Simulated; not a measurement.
# What HF and r²SCAN cost for CH2BOZn

CH2BOZn has 6 atoms, and is taken here as neutral and with spin multiplicity 2. A run at the r²SCAN-D4/def2-SVP level (83 basis functions) took 2.5 s, on 2 threads of an Arm Neoverse V2. Every run below took under ten seconds.

Neighbour distances: Zn–O 2.25 Å, C–O 1.19 Å, B–C 1.42 Å, B–H 1.17 Å. Single points, computed with an electronic-structure code. Settings: unrestricted. Each run used 2 threads of an Arm Neoverse V2.
- r²SCAN-D4 (def2-SVP, 83 functions; no search from other starts): 2.5 s; energy −1918.24730 hartree
- HF (STO-3G, 35 functions): 9.3 s; energy −1894.14572 hartree

No ratio is drawn from the two times, since the runs differ in settings. ⟨S²⟩ of the unrestricted determinant reaches 2.76, against 0.75 for a pure spin state.

The r²SCAN-D4/def2-SVP run was launched with `dft run input.yaml --threads 2 --pin off --max-ram 4350MiB --events-out events.jsonl --progress --plain --runs-dir runs`.

Times are wall-clock times, each measured once on a host shared with other jobs, which makes it rough. The program was a development build of December 2026, and later builds may differ in speed. Unless noted, its times include a search for a lower state from other starts. Results belong to these settings; their convergence is not shown here.
